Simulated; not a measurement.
How long does PBE0 take for Cs3F2?

Cs3F2 has 5 atoms, and is taken here with a charge of −1 and with spin multiplicity 1. A run at the PBE0-D4/def2-TZVPD level (176 basis functions) finished in 3.4 s, on 4 threads of an Arm Neoverse V1, building on an earlier run. Every run below took under ten seconds.

Neighbour distances: Cs–Cs 4.17 to 4.93 Å, Cs–F 2.61 to 2.76 Å. Single points, computed with an electronic-structure code. Settings: def2-TZVPD (176 functions); no search from other starts; core potential; started from an earlier run. Hardware for each run: 4 threads of an Arm Neoverse V1.

Method     Energy (hartree)  HOMO–LUMO gap (eV)  Wall time
PBE-D4     −260.28169        0.34                2.9 s
r²SCAN-D4  −260.38923        0.35                6.5 s
PBE0-D4    −260.24806        0.76                3.4 s

No ratio to PBE-D4 is drawn for r²SCAN-D4 or PBE0-D4, because of a start from an earlier run. The highest filled level lies above zero in at least one run, where the extra charge is then held only by the finite basis.

The PBE0-D4 run was launched with:
    dft run in.yaml --threads 4 --pin off --events-out ev --progress --plain --max-ram 3916MiB

Times are wall-clock times, each measured once on a shared host, where other jobs can slow it. The program was a development build of December 2026, and later builds may differ in speed. Results belong to these settings; their convergence is not shown here.
